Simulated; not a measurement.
# How long does CCSD(T) take for C5H5F3O3?

C5H5F3O3 (SMILES COC(O)=CC(=O)C(F)(F)F) has 16 atoms, and is taken here as neutral and with spin multiplicity 1. A run at the CCSD(T)/def2-TZVPP level (411 basis functions) needed 41 s, on one NVIDIA H100 GPU and 4 threads of an AMD EPYC 7R13 (Zen 3). Every run below took under a minute.

Neighbour distances include: C–F 1.32 to 1.34 Å, C–O 1.21 to 1.43 Å, C–C 1.35 to 1.56 Å, O–H 0.96 Å. Single points, run with an electronic-structure code. Hardware for each run: one NVIDIA H100 GPU and 4 threads of an AMD EPYC 7R13 (Zen 3).

| Method | Basis | Energy (hartree) | Correlation energy (hartree) | HOMO–LUMO gap (eV) | Dipole (D) | Wall time | Notes |
| --- | --- | --- | --- | --- | --- | --- | --- |
| LDA | def2-TZVPP (411 functions) | −713.78742 | – | 3.34 | – | 4.6 s |  |
| BLYP-D4 | def2-TZVPP (411 functions) | −718.92460 | – | 3.47 | – | 7.5 s |  |
| B97M-V | def2-TZVPP (411 functions) | −718.85530 | – | 4.21 | – | 6.5 s |  |
| r²SCAN-D4 | def2-TZVPP (411 functions) | −718.69079 | – | 3.91 | 6.88 | 6.5 s | also forces |
| HSE06-D4 | def2-TZVPP (411 functions) | −718.25159 | – | 5.05 | – | 5.5 s |  |
| PBE0-D4 | def2-TZVPP (411 functions) | −718.28415 | – | 5.82 | – | 3.7 s |  |
| ωB97X-V | def2-TZVPP (411 functions) | −718.79205 | – | 10.22 | – | 12 s |  |
| PBE-QIDH | def2-TZVPP (411 functions) | −718.16854 | – | – | – | 8.0 s | 11 frozen orbitals |
| MP2 | def2-QZVPP (777 functions) | −717.87025 | −2.40949 | – | – | 7.5 s | 11 frozen orbitals |
| RPA@PBE | def2-TZVPP (411 functions) | −718.69427 | −3.40303 | – | – | 7.5 s | 11 frozen orbitals |
| CCSD(T) | def2-TZVPP (411 functions) | −717.77043 | −2.34066 | – | – | 41 s | 11 frozen orbitals |

No ratio to LDA/def2-TZVPP is drawn for the higher levels, because of different settings or a GPU on a shared host.

The CCSD(T)/def2-TZVPP run was launched with `dft run in.yaml --threads 4 --pin off --events-out ev --progress --plain --max-ram 66560MiB --backend cuda --devices 0, --max-vram 37GiB`.

Times are wall-clock times, each measured once on a shared host, where other jobs can slow it. Other jobs may have used the GPU too. The times of the program are those of a development build of December 2026. Unless noted, its times include a search for a lower state from other starts. The results hold for the settings shown, and need not be converged.
